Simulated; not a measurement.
# CH5FNSi: results and run times by method

CH5FNSi (SMILES [NH2+]=C[SiH2]F) has 9 atoms, and is taken here with a charge of +1 and with spin multiplicity 1. A run at the r²SCAN-D4/def2-SVP level (85 basis functions) needed 2.4 s, on 2 threads of an AMD EPYC 7R43 (Zen 3).

Neighbour distances include: Si–F 1.60 Å, Si–C 1.95 Å, C–N 1.27 Å, Si–H 1.45 Å. Single points, run with an electronic-structure code. Each run used 2 threads of an AMD EPYC 7R43 (Zen 3).

| Method | Basis | Energy (hartree) | HOMO–LUMO gap (eV) | Wall time | Notes |
| --- | --- | --- | --- | --- | --- |
| r²SCAN-D4 | def2-SVP (85 functions) | −484.60554 | 5.12 | 2.4 s | no search from other starts |
| HF | STO-3G (29 functions) | −477.51999 | – | 0.26 s |  |

No cost ratio is given, since the runs differ in settings.

The r²SCAN-D4/def2-SVP run was launched with `dft run input.yaml --threads 2 --pin off --max-ram 4350MiB --events-out events.jsonl --progress --plain --runs-dir runs`.

Each time is the wall time of a single run on a host shared with other jobs, which makes it rough. The times of the program are those of a development build of December 2026. Unless noted, its times include a search for a lower state from other starts. Results belong to these settings; their convergence is not shown here.
